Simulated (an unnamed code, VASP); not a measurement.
# What PBE and HSE06 cost for BeB15P16

The system is a supercell of composition BeB15P16 with a charge of +1 per cell. A run at the HSE06 level (32 atoms, 1×1×1 shifted k mesh) finished in 3.6 min in VASP, with 1 MPI rank on an Intel Xeon.

Cell: 32 atoms, edges of 7.878 Å, angles of 109.5°, 11.76 Å³ per atom. Single points with forces and stress, run with VASP 6.6.1. Settings: no spin polarisation. Hardware for each run: 1 MPI rank on an Intel Xeon.

| Method | Basis | k mesh | Largest force (eV/Å) | Wall time | Notes |
| --- | --- | --- | --- | --- | --- |
| PBE | PAW (B, Be, P), 520 eV | 1×1×1 | 0.679 | 57 s |  |
| r²SCAN | PAW (B, Be, P), 460 eV | 1×1×1 shifted | 0.084 | 3.1 min | symmetry off |
| HSE06 | PAW (B, Be, P), 420 eV | 1×1×1 shifted | 0.261 | 3.6 min | PRECFOCK = Fast; symmetry off |

No ratio to PBE is drawn for r²SCAN or HSE06, since the runs differ in settings. The times of r²SCAN and HSE06 include a first step with PBE, which took 64 s and 59 s.

The cell is the same as above. Single points with forces, run with the unnamed code. Settings: a 1×1×1 shifted k mesh; no spin polarisation. Hardware for each run: one NVIDIA H100 GPU and 2 threads of an AMD EPYC 7R13 (Zen 3).

| Method | Basis | Gap (eV) | Largest force (eV/Å) |
| --- | --- | --- | --- |
| PBE | PAW (an earlier set), 550 eV | 0.36 | 0.037 |
| r²SCAN | PAW (an earlier set), 500 eV | 0.42 | 0.051 |

Each step of the HSE06 run was launched with `mpirun -np 1 vasp_std > vasp.out`.

Each time is the wall time of a single run on a shared host, where other jobs can slow it. The unnamed code was a development build of December 2026. Gaps lie between the cell's highest filled and lowest empty level on the k mesh. The 1×1×1 mesh is coarse, and a denser one would cost more. Results belong to these settings; their convergence is not shown here.
